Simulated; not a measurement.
# CH7B at 2 levels of theory: results, times and hardware

CH7B has 9 atoms, and is taken here as neutral and with spin multiplicity 1. A geometry optimisation at the PBE0-D4/def2-SVP level (63 basis functions) finished in 32 s, on 1 thread of an Arm Neoverse V1.

Neighbour distances at the start: B–C 1.58 Å, C–H 1.10 to 1.11 Å, B–H 1.21 Å, H–H 0.72 Å. No bond of normal length joins CH5B and H2, which come within 2.04 Å. Geometry optimisation, run with an electronic-structure code. Settings: def2-SVP (63 functions). PBE0-D4 took 32 s on 1 thread of an Arm Neoverse V1. Result: energy −66.96867 hartree, dipole 1.68 D.

Neighbour distances at the start: B–C 1.58 Å, C–H 1.09 to 1.10 Å, B–H 1.20 Å, H–H 0.71 Å. No bond of normal length joins CH5B and H2, which come within 2.06 Å. Geometry optimisation, run with an electronic-structure code. Settings: def2-TZVP (104 functions). r²SCAN-D4 took 14 s on 4 threads of an AMD EPYC 7R43 (Zen 3). Result: energy −67.08322 hartree, dipole 0.67 D.

The PBE0-D4/def2-SVP run was launched with `dft run input.yaml --threads 1 --pin off --max-ram 2048MiB --backend cpu --events-out ev --progress --plain --runs-dir out`.

Each time is the wall time of a single run on a host shared with other jobs, which makes it rough. The times of the program are those of a development build of December 2026. Unless noted, its times include a search for a lower state from other starts. The results hold for the settings shown, and need not be converged.
